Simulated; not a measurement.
# Timings for Au2S: PBEsol and r²SCAN

The system is a crystal of composition Au2S. A relaxation of cell and atoms at the r²SCAN+rVV10 level (6 atoms, 6×6×4 k mesh) finished in 51 s, on 2 threads of an Intel Xeon Platinum 8488C (Sapphire Rapids).

Starting cell: 6 atoms, space group P6_3/mmc, edges of 4.584, 4.584 and 5.572 Å, angles of 90°, 90° and 120°, 16.90 Å³ per atom. Relaxation of cell and atoms, computed with an electronic-structure code. Further output: fields on a grid. Settings: plane waves to 500 eV with PAW; a 6×6×4 k mesh; no spin polarisation. r²SCAN+rVV10 took 51 s on 2 threads of an Intel Xeon Platinum 8488C (Sapphire Rapids). Result: relaxed volume 17.36 Å³/atom, no gap.

Starting cell: 6 atoms, space group P6_3/mmc, edges of 4.994, 4.994 and 6.792 Å, angles of 90°, 90° and 120°, 24.45 Å³ per atom. Relaxation of cell and atoms, computed with an electronic-structure code. Settings: plane waves to 420 eV with PAW; a 6×6×4 k mesh; no spin polarisation. PBEsol took 29 s on 2 threads of an Intel Xeon Platinum 8488C (Sapphire Rapids). Result: relaxed volume 16.90 Å³/atom, no gap.

The r²SCAN+rVV10 run was launched with `dft run input.yaml --threads 2 --pin off --max-ram 2211MiB --backend cpu --events-out ev --progress --plain --runs-dir out`.

Each time is the wall time of a single run on a host shared with other jobs, which makes it rough. The program was a development build of December 2026, and later builds may differ in speed. Results belong to these settings; their convergence is not shown here.
